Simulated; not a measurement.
# Timings for NaAlH2: PBE, CCSD(T) and more

NaAlH2 has 4 atoms, and is taken here as neutral and with spin multiplicity 1. A run at the CCSD(T)/def2-TZVPP level (102 basis functions) finished in 3.8 s, on 2 threads of an Arm Neoverse N1.

Neighbour distances: Na–Al 3.00 Å, Al–H 1.78 Å, Na–H 2.10 Å. Single points, run with an electronic-structure code. Settings: def2-TZVPP (102 functions). Each one ran with 2 threads of an Arm Neoverse N1.
- PBE-D4: 1.4 s; energy −405.63371 hartree
- r²SCAN-D4: 3.0 s; energy −405.82565 hartree
- B3LYP-D4: 1.9 s; energy −405.93586 hartree
- PBE0-D4: 1.6 s; energy −405.67036 hartree, HOMO–LUMO gap 2.93 eV
- ωB97M-V: 7.5 s; energy −405.84849 hartree
- CCSD(T) (6 frozen orbitals): 3.8 s; energy −405.19681 hartree, correlation energy −0.29784 hartree

At the same numerical settings on the same kind of machine, r²SCAN-D4 took about 2.2 times as long as PBE-D4, ωB97M-V about 5.6 times and CCSD(T) about 2.8 times.

The CCSD(T) run was launched with `dft run in.yaml --threads 2 --pin off --events-out ev --progress --plain --max-ram 4352MiB`.

Times are wall-clock times, each measured once on a shared host, where other jobs can slow it. The program was a development build of December 2026, and later builds may differ in speed. Unless noted, its times include a search for a lower state from other starts. Results belong to these settings; their convergence is not shown here.
